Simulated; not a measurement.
# The cost of calculations on C5H2F3N

C5H2F3N (SMILES N#CC(F)C#CC(F)F) has 11 atoms, and is taken here as neutral and with spin multiplicity 1. A run at the r²SCAN-D4/def2-SVP level (136 basis functions) finished in 1.3 s, on 4 threads of an Arm Neoverse V2. Every run below took under ten seconds.

Neighbour distances: C–F 1.35 to 1.38 Å, C–N 1.14 Å, C–C 1.20 to 1.46 Å, C–H 1.10 Å. Single points, run with an electronic-structure code. Each run used 4 threads of an Arm Neoverse V2.

| Method | Basis | Energy (hartree) | Wall time | Notes |
| --- | --- | --- | --- | --- |
| r²SCAN-D4 | def2-SVP (136 functions) | −545.20374 | 1.3 s | no search from other starts |
| HF | STO-3G (47 functions) | −535.91039 | 0.14 s |  |

No ratio is drawn from the two times, since the runs differ in settings.

The r²SCAN-D4/def2-SVP run was launched with `dft run input.yaml --threads 4 --pin off --max-ram 7830MiB --events-out events.jsonl --progress --plain --runs-dir runs`.

Times are wall-clock times, each measured once on a host shared with other jobs, which makes it rough. The program was a development build of December 2026, and later builds may differ in speed. Unless noted, its times include a search for a lower state from other starts. The results hold for the settings shown, and need not be converged.
